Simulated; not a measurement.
# Co2C: results and run times by method

The system is a crystal of composition Co2C. A relaxation of cell and atoms at the r²SCAN level (6 atoms, 4×4×8 k mesh) needed 5.4 min, on 1 thread of an Arm Neoverse V1. Every run below took under ten minutes.

Starting cell: 6 atoms, space group Pnnm, edges of 4.371, 4.447 and 2.897 Å, angles of 90°, 9.38 Å³ per atom. Relaxations of cell and atoms, run with an electronic-structure code.

| Method | Basis | k mesh | Relaxed volume (Å³/atom) | Gap (eV) | Net moment (μB) | Wall time | Hardware | Notes |
| --- | --- | --- | --- | --- | --- | --- | --- | --- |
| PBE | PAW, 420 eV | 4×4×6 | 9.10 | none | – | 24 s | 1 thread, Intel Xeon Platinum 8375C (Ice Lake) | no spin polarisation |
| PBEsol | PAW, 420 eV | 4×4×8 | 8.79 | none | – | 40 s | 1 thread, Arm Neoverse V1 | no spin polarisation |
| r²SCAN | PAW, 500 eV | 4×4×8 | 8.99 | none | 2.16 | 5.4 min | 1 thread, Arm Neoverse V1 | spin-polarised; also populations |

No ratio to PBE is drawn for r²SCAN, since the runs differ in hardware and settings.

The r²SCAN run was launched with `dft run input.yaml --threads 1 --pin off --max-ram 2560MiB --backend cpu --events-out ev --progress --plain --runs-dir out`.

Times are wall-clock times, each measured once on a shared host, where other jobs can slow it. The program was a development build of December 2026, and later builds may differ in speed. With spin, its times can include a search for a lower state. Some runs may not have reached the lowest state. The results hold for the settings shown, and need not be converged.
